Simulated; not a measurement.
# Fe3 at 6 levels of theory: results, times and hardware

Fe3 has 3 atoms, and is taken here with a charge of −1 and with spin multiplicity 6, which need not be its ground state. A run at the PBE0-D4/def2-TZVPD level (144 basis functions) needed 36 s, on 4 threads of an Arm Neoverse V2, building on an earlier run.

Neighbour distances: Fe–Fe 2.43 to 2.46 Å. Single points, run with an electronic-structure code. Settings: def2-TZVPD (144 functions); unrestricted; no search from other starts; started from an earlier run. Each one ran with 4 threads of an Arm Neoverse V2.
- PBE-D4: 19 s; energy −3790.44134 hartree
- revPBE-D4: 17 s; energy −3790.85122 hartree
- r²SCAN-D4: 2.5 min; energy −3791.06727 hartree
- BHLYP-D4: 50 s; energy −3790.88905 hartree
- PBE0-D4: 36 s; energy −3790.36188 hartree
- r²SCAN0-D4: 77 s; energy −3790.86252 hartree

No ratio to PBE-D4 is drawn for the higher levels, because of a start from an earlier run. The highest filled level lies above zero in at least one run, where the extra charge is then held only by the finite basis. ⟨S²⟩ of the unrestricted determinant reaches 11.94, against 8.75 for a pure spin state.

The PBE0-D4 run was launched with `dft run in.yaml --threads 4 --pin off --events-out ev --progress --plain --max-ram 3916MiB`.

Each time is the wall time of a single run on a host shared with other jobs, which makes it rough. The program was a development build of December 2026, and later builds may differ in speed. Results belong to these settings; their convergence is not shown here.
